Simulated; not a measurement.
# The cost of calculations on BaMgF4

The system is a crystal of composition BaMgF4. A run at the HSE06 level (6 atoms, 4×4×4 k mesh) took 99 s, on 4 threads of an Arm Neoverse N1. Every run below took under five minutes.

Cell: 6 atoms, space group R-3m, edges of 6.567 Å, angles of 36.3°, 14.79 Å³ per atom. Single points with forces, stress, bands on a path and fields on a grid, computed with an electronic-structure code. Settings: no spin polarisation. Hardware for each run: 4 threads of an Arm Neoverse N1.

| Method | Basis | k mesh | Gap (eV) | Pressure (GPa) | Largest force (eV/Å) | Wall time |
| --- | --- | --- | --- | --- | --- | --- |
| PBE | PAW, 420 eV | 8×8×8 | 5.46 | 2.5 | 0.131 | 7.7 s |
| r²SCAN | PAW, 500 eV | 8×8×8 | 6.16 | 0.0 | 0.004 | 16 s |
| HSE06 | PAW, 420 eV | 4×4×4 | 7.47 | 0.5 | 0.076 | 99 s |
| PBE0 | PAW, 420 eV | 4×4×4 | 8.23 | 0.4 | 0.073 | 97 s |

No ratio to PBE is drawn for r²SCAN, HSE06 or PBE0, since the runs differ in settings.

Starting cell: 6 atoms, space group R-3m, edges of 6.612 Å, angles of 36.6°, 15.32 Å³ per atom. Relaxations of cell and atoms, computed with an electronic-structure code. Settings: a 6×6×6 k mesh; no spin polarisation. Each one ran with 4 threads of an Intel Xeon Platinum 8259CL (Cascade Lake).

| Method | Basis | Relaxed volume (Å³/atom) | Gap (eV) | Wall time | Notes |
| --- | --- | --- | --- | --- | --- |
| PBEsol | PAW, 420 eV | 14.63 | 5.44 | 21 s | also fields on a grid |
| r²SCAN | PAW, 500 eV | 14.79 | 6.16 | 23 s |  |

No cost ratio is given, since the runs differ in settings.

The HSE06 run was launched with `dft run input.yaml --threads 4 --pin off --max-ram 6451MiB --backend cpu --events-out ev --progress --plain --runs-dir out`.

Times are wall-clock times, each measured once on a shared host, where other jobs can slow it. The times of the program are those of a development build of December 2026. Gaps are read on the k mesh, which can miss the band edges. Results belong to these settings; their convergence is not shown here.
